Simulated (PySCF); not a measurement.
# The cost of calculations on TbNH3F3

TbNH3F3 has 8 atoms, and is taken here as neutral and with spin multiplicity 1. A run at the ωB97X level (104 basis functions) needed 6.3 s in PySCF, on 2 threads of an Arm Neoverse V2, building on an earlier run.

Neighbour distances: Tb–F 2.04 Å, Tb–N 2.52 Å, N–H 1.02 Å. Single points with forces, computed with PySCF 2.14.0. Settings: Tb lcecp-1-SVP with ECP54, F def2-SVP, N def2-SVP, H def2-SVP (104 functions); density fitting; 8 f electrons in the core, outside the multiplicity; started from an earlier run. Hardware for each run: 2 threads of an Arm Neoverse V2.
- BP86: 5.1 s; energy −392.65905 hartree, HOMO–LUMO gap 6.15 eV, dipole 5.71 D
- ωB97X: 6.3 s; energy −392.52964 hartree, HOMO–LUMO gap 12.92 eV, dipole 5.77 D

No cost ratio is given, because of a start from an earlier run.

The ωB97X run was launched with `OMP_NUM_THREADS=2 python run.py`.

Each time is the wall time of a single run on a shared host, where other jobs can slow it. Results belong to these settings; their convergence is not shown here.
